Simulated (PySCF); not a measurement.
# C14H19NO2 at 3 levels of theory: results, times and hardware

C14H19NO2 (SMILES CC(C)(C)OC(=O)N1CC(c2ccccc2)C1) has 36 atoms, and is taken here as neutral and with spin multiplicity 1. An NMR calculation at the B3LYP/pcSseg-1 level (384 basis functions) needed 3.6 min in PySCF, on 1 thread of an Intel Xeon Platinum 8375C (Ice Lake). Every run below took under five minutes.

Neighbour distances: C–O 1.21 to 1.45 Å, C–N 1.35 to 1.45 Å, C–C 1.38 to 1.55 Å, C–H 1.08 to 1.09 Å. NMR calculations, run with PySCF 2.14.0 (with in-house routines). Settings: pcSseg-1 (384 functions); density fitting. Each run used 1 thread of an Intel Xeon Platinum 8375C (Ice Lake).

| Method | Mean C shielding (ppm) | Mean H shielding (ppm) | HOMO–LUMO gap (eV) | Wall time |
| --- | --- | --- | --- | --- |
| PBE | 90.2 | 27.82 | 4.24 | 4.6 min |
| B3LYP | 88.1 | 28.04 | 6.09 | 3.6 min |
| PBE0 | 94.0 | 27.89 | 6.49 | 4.0 min |

With matching settings and hardware, PBE0 took about 0.85 times as long as PBE. A ratio under one can come from fewer iterations or a quieter host.

Times are wall-clock times, each measured once on a host shared with other jobs, which makes it rough. The results hold for the settings shown, and need not be converged.
